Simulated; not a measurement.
# Timings for CH7NOSi2: LDA, CCSD(T) and more

CH7NOSi2 (SMILES C=N[SiH](O)[SiH3]) has 12 atoms, and is taken here as neutral and with spin multiplicity 1. A run at the CCSD(T)/def2-TZVPP level (275 basis functions) finished in 1.7 min, on 4 threads of an Intel Xeon at 2.8 GHz. Every run below took under five minutes.

Neighbour distances include: Si–Si 2.34 Å, Si–O 1.65 Å, Si–N 1.73 Å, C–N 1.26 Å. Single points, computed with an electronic-structure code. Hardware for each run: 4 threads of an Intel Xeon at 2.8 GHz.

| Method | Basis | Energy (hartree) | Correlation energy (hartree) | HOMO–LUMO gap (eV) | Dipole (D) | Wall time | Notes |
| --- | --- | --- | --- | --- | --- | --- | --- |
| LDA | def2-TZVPP (275 functions) | −747.69563 | – | 3.54 | – | 1.3 s |  |
| BLYP-D4 | def2-TZVPP (275 functions) | −751.36898 | – | 3.72 | – | 2.2 s |  |
| B97M-V | def2-TZVPP (275 functions) | −751.22453 | – | 4.37 | – | 7.5 s |  |
| r²SCAN-D4 | def2-TZVPP (275 functions) | −751.25941 | – | 4.15 | 2.02 | 3.5 s | also forces |
| BHLYP-D4 | def2-TZVPP (275 functions) | −751.32421 | – | 8.68 | – | 2.9 s |  |
| HSE06-D4 | def2-TZVPP (275 functions) | −750.94791 | – | 5.37 | – | 3.2 s |  |
| PBE0-D4 | def2-TZVPP (275 functions) | −750.97039 | – | 6.16 | – | 2.9 s |  |
| B2PLYP | def2-TZVPP (275 functions) | −751.03463 | – | – | – | 5.5 s | 13 frozen orbitals |
| MP2 | def2-QZVPP (521 functions) | −750.19321 | −0.90801 | – | – | 20 s | 13 frozen orbitals |
| RPA@PBE | def2-TZVPP (275 functions) | −750.61764 | −1.42766 | – | – | 4.4 s | 13 frozen orbitals |
| CCSD(T) | def2-TZVPP (275 functions) | −750.18954 | −0.93069 | – | – | 1.7 min | 13 frozen orbitals |

With matching settings and hardware, B2PLYP/def2-TZVPP took about 4.2 times as long as LDA/def2-TZVPP, RPA@PBE/def2-TZVPP about 3.4 times and CCSD(T)/def2-TZVPP about 77 times. No ratio to LDA/def2-TZVPP is drawn for r²SCAN-D4/def2-TZVPP or MP2/def2-QZVPP, since the runs differ in settings.

The CCSD(T)/def2-TZVPP run was launched with `dft run in.yaml --threads 4 --pin off --events-out ev --progress --plain --max-ram 10444MiB`.

Times are wall-clock times, each measured once on a shared host, where other jobs can slow it. The program was a development build of December 2026, and later builds may differ in speed. Unless noted, its times include a search for a lower state from other starts. The results hold for the settings shown, and need not be converged.
